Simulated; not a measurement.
# Timings for SiPNH3: r²SCAN, CCSD(T) and more

SiPNH3 (SMILES [SiH3]N=[P]) has 6 atoms, and is taken here as neutral and with spin multiplicity 2. A run at the CCSD(T)/def2-SVP level (65 basis functions) needed 29 s, on 1 thread of an Intel Xeon at 2.5 GHz (Skylake/Cascade Lake). Every run below took under five minutes.

Neighbour distances: P–N 1.56 Å, Si–N 1.75 Å, Si–H 1.50 to 1.51 Å. Single points, computed with an electronic-structure code. Settings: unrestricted. Each one ran with 1 thread of an Intel Xeon at 2.5 GHz (Skylake/Cascade Lake).

| Method | Basis | Energy (hartree) | Correlation energy (hartree) | Dipole (D) | Wall time | Notes |
| --- | --- | --- | --- | --- | --- | --- |
| PBE0 | def2-TZVPD (150 functions) | −687.09113 | – | 0.51 | 45 s | also forces |
| MP2 | def2-TZVPP (157 functions) | −686.32699 | −0.43105 | – | 72 s | 11 frozen orbitals |
| CCSD(T) | def2-SVP (65 functions) | −686.00826 | −0.40762 | – | 29 s | 11 frozen orbitals |

No ratio to PBE0/def2-TZVPD is drawn for MP2/def2-TZVPP or CCSD(T)/def2-SVP, since the runs differ in settings. ⟨S²⟩ of the unrestricted determinant reaches 1.05, against 0.75 for a pure spin state. The T1 diagnostic reaches 0.055, so coupled cluster is less dependable here than usual.

Another geometry was used too. Neighbour distances: P–N 1.53 Å, Si–N 1.71 Å, Si–H 1.46 Å. Single point, computed with an electronic-structure code. Settings: def2-SVP (65 functions); unrestricted; no search from other starts. r²SCAN-D4 took 23 s on 1 thread of an Intel Xeon at 2.5 GHz (Skylake/Cascade Lake). Result: energy −687.03419 hartree.

A busy host probably lengthened the run of r²SCAN-D4.

The CCSD(T)/def2-SVP run was launched with `dft run input.yaml --threads 1 --pin off --max-ram 2610MiB --events-out events.jsonl --progress --plain --runs-dir runs`.

Each time is the wall time of a single run on a host shared with other jobs, which makes it rough. The times of the program are those of a development build of December 2026. Unless noted, its times include a search for a lower state from other starts. The results hold for the settings shown, and need not be converged.
